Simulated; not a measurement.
# CH2ClGaSi at 2 levels of theory: results, times and hardware

CH2ClGaSi has 6 atoms, and is taken here as neutral and with spin multiplicity 1. A run at the r²SCAN-D4/def2-SVP level (92 basis functions) finished in 1.9 s, on 2 threads of an Arm Neoverse V1. Every run below took under ten seconds.

Neighbour distances include: Ga–Cl 2.61 Å, Ga–C 2.28 Å, Si–Cl 2.21 Å, Si–C 1.74 Å. Single points, computed with an electronic-structure code. Hardware for each run: 2 threads of an Arm Neoverse V1.

| Method | Basis | Energy (hartree) | Wall time | Notes |
| --- | --- | --- | --- | --- |
| r²SCAN-D4 | def2-SVP (92 functions) | −2713.22252 | 1.9 s | no search from other starts |
| HF | STO-3G (43 functions) | −2679.48919 | 1.6 s |  |

No ratio is drawn from the two times, since the runs differ in settings.

The r²SCAN-D4/def2-SVP run was launched with `dft run input.yaml --threads 2 --pin off --max-ram 4350MiB --events-out events.jsonl --progress --plain --runs-dir runs`.

Times are wall-clock times, each measured once on a host shared with other jobs, which makes it rough. The times of the program are those of a development build of December 2026. Unless noted, its times include a search for a lower state from other starts. Results belong to these settings; their convergence is not shown here.
